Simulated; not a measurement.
# C9H15NO: results and run times by method

C9H15NO has 26 atoms, and is taken here with a charge of −1 and with spin multiplicity 2. A run at the PBE0-D4/def2-TZVP level (431 basis functions) needed 77 s, on 4 threads of an Arm Neoverse V1. Every run below took under five minutes.

Neighbour distances include: C–O 1.44 Å, C–N 1.37 to 1.46 Å, C–C 1.37 to 1.53 Å, O–H 0.98 Å. Single points, run with an electronic-structure code. Settings: def2-TZVP (431 functions); unrestricted; no search from other starts. Each run used 4 threads of an Arm Neoverse V1.

| Method | Energy (hartree) | Wall time | Notes |
| --- | --- | --- | --- |
| PBE-D4 | −481.48427 | 22 s | started from an earlier run |
| revPBE-D4 | −482.01315 | 23 s | started from an earlier run |
| PBE0-D4 | −481.52347 | 77 s |  |

No ratio to PBE-D4 is drawn for PBE0-D4, since the runs differ in settings. The highest filled level lies above zero in at least one run, where the extra charge is then held only by the finite basis.

The PBE0-D4 run was launched with `dft run in.yaml --threads 4 --pin off --events-out ev --progress --plain --max-ram 6963MiB`.

Times are wall-clock times, each measured once on a shared host, where other jobs can slow it. The times of the program are those of a development build of December 2026. Results belong to these settings; their convergence is not shown here.
